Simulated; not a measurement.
# How long does CCSD(T) take for CCl2I?

CCl2I has 4 atoms, and is taken here with a charge of +1 and with spin multiplicity 1. A run at the CCSD(T)/def2-TZVPP level (165 basis functions) needed 78 s, on 2 threads of an AMD EPYC 7R13 (Zen 3).

Neighbour distances: C–I 1.94 Å, Cl–Cl 2.15 Å, C–Cl 1.56 Å. Single points, run with an electronic-structure code. Settings: def2-TZVPP (165 functions); core potential. Each run used 2 threads of an AMD EPYC 7R13 (Zen 3).

| Method | Energy (hartree) | Correlation energy (hartree) | HOMO–LUMO gap (eV) | Wall time | Notes |
| --- | --- | --- | --- | --- | --- |
| PBE-D4 | −1255.38194 | – | – | 2.1 s |  |
| r²SCAN-D4 | −1255.82623 | – | – | 4.1 s |  |
| B3LYP-D4 | −1255.91222 | – | – | 2.9 s |  |
| PBE0-D4 | −1255.44814 | – | 3.73 | 3.5 s |  |
| ωB97M-V | −1255.69001 | – | – | 8.5 s |  |
| CCSD(T) | −1254.14587 | −1.09333 | – | 78 s | 15 frozen orbitals |

On like hardware and at like settings, r²SCAN-D4 took about 1.9 times as long as PBE-D4, ωB97M-V about 4.0 times and CCSD(T) about 37 times.

The CCSD(T) run was launched with `dft run in.yaml --threads 2 --pin off --events-out ev --progress --plain --max-ram 4352MiB`.

Times are wall-clock times, each measured once on a host shared with other jobs, which makes it rough. The times of the program are those of a development build of December 2026. Unless noted, its times include a search for a lower state from other starts. The results hold for the settings shown, and need not be converged.
